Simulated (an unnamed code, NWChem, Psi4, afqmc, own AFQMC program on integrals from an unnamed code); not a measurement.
Timings for CH3Mg: PBE, CCSD(T) and more

CH3Mg has 5 atoms, and is taken here as neutral and with spin multiplicity 2. A run at the CCSD(T)/def2-QZVPP level (210 basis functions) needed 9.5 s in the unnamed code, on one NVIDIA H100 GPU and 1 thread of an AMD EPYC 7R13 (Zen 3).

Neighbour distances: Mg–C 2.13 Å, C–H 1.10 Å. Single points, run with the unnamed code. Settings: unrestricted.

Method    Basis                       Energy (hartree)  Correlation energy (hartree)  Wall time  Hardware                                           Notes
PBE       def2-TZVP (81 functions)    −239.77743        –                             1.3 s      1 thread, AMD EPYC 7R13 (Zen 3)
r²SCAN    def2-TZVP (81 functions)    −239.90685        –                             3.0 s      1 thread, AMD EPYC 7R13 (Zen 3)
B3LYP     def2-TZVP (81 functions)    −239.98801        –                             1.7 s      1 thread, AMD EPYC 7R13 (Zen 3)
PBE0      def2-TZVP (81 functions)    −239.80338        –                             1.4 s      1 thread, AMD EPYC 7R13 (Zen 3)
ωB97M-V   def2-TZVP (81 functions)    −239.91479        –                             5.5 s      1 thread, AMD EPYC 7R13 (Zen 3)
B2PLYP    def2-TZVP (81 functions)    −239.80251        –                             2.6 s      1 thread, AMD EPYC 7R13 (Zen 3)                    6 frozen orbitals
CCSD(T)   def2-TZVPP (105 functions)  −239.44041        −0.23524                      7.0 s      1 × NVIDIA H100 + 1 thread, AMD EPYC 7R13 (Zen 3)  6 frozen orbitals
CCSD(T)   def2-QZVPP (210 functions)  −239.46255        −0.24675                      9.5 s      1 × NVIDIA H100 + 1 thread, AMD EPYC 7R13 (Zen 3)  6 frozen orbitals
CCSDT(Q)  def2-TZVP (81 functions)    −239.43268        −0.22858                      10 s       1 × NVIDIA H100 + 1 thread, AMD EPYC 7R13 (Zen 3)  6 frozen orbitals

No ratio to PBE/def2-TZVP is drawn for the higher levels, because of different hardware or settings or searches for a lower state.

The geometry is the same as above. Single point, computed with afqmc (an in-house AFQMC program). Settings: def2-TZVP (81 functions); unrestricted; 9 correlated electrons; integrals made beforehand; AFQMC/CISD (phaseless, with the CISD trial state; statistical error 0.12 millihartree) on one NVIDIA H100 GPU and 2 threads of an AMD EPYC 7R13 (Zen 3). Result: energy −239.43211 hartree.

Another geometry was used too. Neighbour distances: Mg–C 2.12 Å, C–H 1.09 Å. Single points, run with Psi4 1.11. Settings: unrestricted.

Method      Basis                          Energy (hartree)  Correlation energy (hartree)  Dipole (D)  Hardware                                               Notes
TPSS0       aug-cc-pwCVTZ (203 functions)  −239.98937        –                             0.67        1 thread, Intel Xeon Platinum 8488C (Sapphire Rapids)  density fitting
DSD-PBEP86  cc-pVTZ (106 functions)        −239.63469        –                             –           1 thread, AMD EPYC 9R45 (Zen 5)                        2 frozen orbitals; density fitting for correlation
MP2         cc-pCVDZ (60 functions)        −239.57169        −0.37953                      –           1 thread, Intel Xeon Platinum 8488C (Sapphire Rapids)  no frozen orbitals; also forces
MP3         cc-pVTZ (106 functions)        −239.45765        −0.24621                      –           1 thread, AMD EPYC 9R45 (Zen 5)                        2 frozen orbitals
CCSD        DZVP (38 functions)            −239.60414        −0.17213                      –           1 thread, Intel Xeon Platinum 8488C (Sapphire Rapids)  6 frozen orbitals; sfX2C; density fitting

No ratio to TPSS0/aug-cc-pwCVTZ is drawn for the higher levels, since the runs differ in hardware or settings. A busy host probably lengthened the run of CCSD/DZVP.

The geometry is the same as just above. Single points, run with NWChem 7.3.0.

Method   Basis                    Energy (hartree)  Correlation energy (hartree)  Dipole (D)  Hardware                                        Notes
PW86PBE  def2-SVP (47 functions)  −239.93377        –                             –           1 thread, Intel Xeon 6975P-C (Granite Rapids)   restricted open-shell
r²SCAN   6-311G** (62 functions)  −239.90208        –                             0.74        1 thread, Intel Xeon Platinum 8375C (Ice Lake)  unrestricted; also forces
HF       def2-SVP (47 functions)  −239.08847        –                             0.94        1 thread, Intel Xeon Platinum 8375C (Ice Lake)  unrestricted; also forces
B3LYP    6-31G* (40 functions)    −239.95568        –                             0.40        1 thread, Intel Xeon Platinum 8375C (Ice Lake)  unrestricted; Cartesian functions; also forces
CCSD     6-31+G* (46 functions)   −239.35222        −0.17618                      –           1 thread, Intel Xeon Platinum 8375C (Ice Lake)  2 frozen orbitals; unrestricted

No ratio to PW86PBE/def2-SVP is drawn for r²SCAN/6-311G**, B3LYP/6-31G* or CCSD/6-31+G*, since the runs differ in hardware and settings.

The CCSD(T)/def2-QZVPP run was launched with:
    dft run in.yaml --threads 1 --pin off --events-out ev --progress --plain --max-ram 24576MiB --backend cuda --devices 0, --max-vram 18GiB

Times are wall-clock times, each measured once on a host shared with other jobs, which makes it rough. Other jobs may have used the GPU too. The times of the unnamed code are those of a development build of December 2026. Unless noted, its times include a search for a lower state from other starts. Results belong to these settings; their convergence is not shown here.
